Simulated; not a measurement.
# What BLYP and B97 cost for BNH4Se

BNH4Se has 7 atoms, and is taken here with a charge of −1 and with spin multiplicity 2. A run at the B97/def2-TZVP level (134 basis functions) finished in 62 s, on 2 threads of an Arm Neoverse V1. Every run below took under five minutes.

Neighbour distances include: B–Se 1.96 Å, B–N 1.39 Å, Se–H 1.46 Å, N–H 1.00 to 1.01 Å. Single points, run with an electronic-structure code. Settings: unrestricted. Each one ran with 2 threads of an Arm Neoverse V1.

| Method | Basis | Energy (hartree) | Wall time | Notes |
| --- | --- | --- | --- | --- |
| BLYP-D3(BJ) | x2c-TZVPPall (166 functions) | −2512.02481 | 9.5 s | also forces |
| B97 | def2-TZVP (134 functions) | −2483.44859 | 62 s |  |

No cost ratio is given, since the runs differ in settings.

The B97/def2-TZVP run was launched with `dft run in.yaml --threads 2 --pin off --events-out ev --progress --plain --max-ram 4352MiB`.

Each time is the wall time of a single run on a host shared with other jobs, which makes it rough. The program was a development build of December 2026, and later builds may differ in speed. Unless noted, its times include a search for a lower state from other starts. Results belong to these settings; their convergence is not shown here.
